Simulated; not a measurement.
# What r²SCAN and CCSD(T) cost for C3H7NOSi2

C3H7NOSi2 (SMILES C#C[SiH2]N[SiH2]C=O) has 14 atoms, and is taken here as neutral and with spin multiplicity 1. A run at the CCSD(T)/def2-SVP level (141 basis functions) needed 24 s, on 2 threads of an Intel Xeon Platinum 8375C (Ice Lake). Every run below took under a minute.

Neighbour distances include: Si–N 1.74 Å, Si–C 1.84 to 1.95 Å, C–O 1.22 Å, C–C 1.23 Å. Single points, computed with an electronic-structure code. Hardware for each run: 2 threads of an Intel Xeon Platinum 8375C (Ice Lake).
- MP2 (def2-TZVPP, 337 functions; 15 frozen orbitals): 13 s; energy −826.09568 hartree, correlation energy −1.13677 hartree
- CCSD(T) (def2-SVP, 141 functions; 15 frozen orbitals): 24 s; energy −825.47128 hartree, correlation energy −1.01321 hartree

No ratio is drawn from the two times, since the runs differ in settings.

Another geometry was used too. Neighbour distances include: Si–N 1.72 to 1.74 Å, Si–C 1.85 to 1.91 Å, C–O 1.21 Å, C–C 1.20 Å. Single point, computed with an electronic-structure code. Settings: def2-SVP (141 functions); no search from other starts. r²SCAN-D4 took 2.3 s on 2 threads of an Intel Xeon Platinum 8375C (Ice Lake). Result: energy −826.88422 hartree, HOMO–LUMO gap 3.45 eV.

The CCSD(T)/def2-SVP run was launched with `dft run input.yaml --threads 2 --pin off --max-ram 5220MiB --events-out events.jsonl --progress --plain --runs-dir runs`.

Times are wall-clock times, each measured once on a host shared with other jobs, which makes it rough. The program was a development build of December 2026, and later builds may differ in speed. Unless noted, its times include a search for a lower state from other starts. Results belong to these settings; their convergence is not shown here.
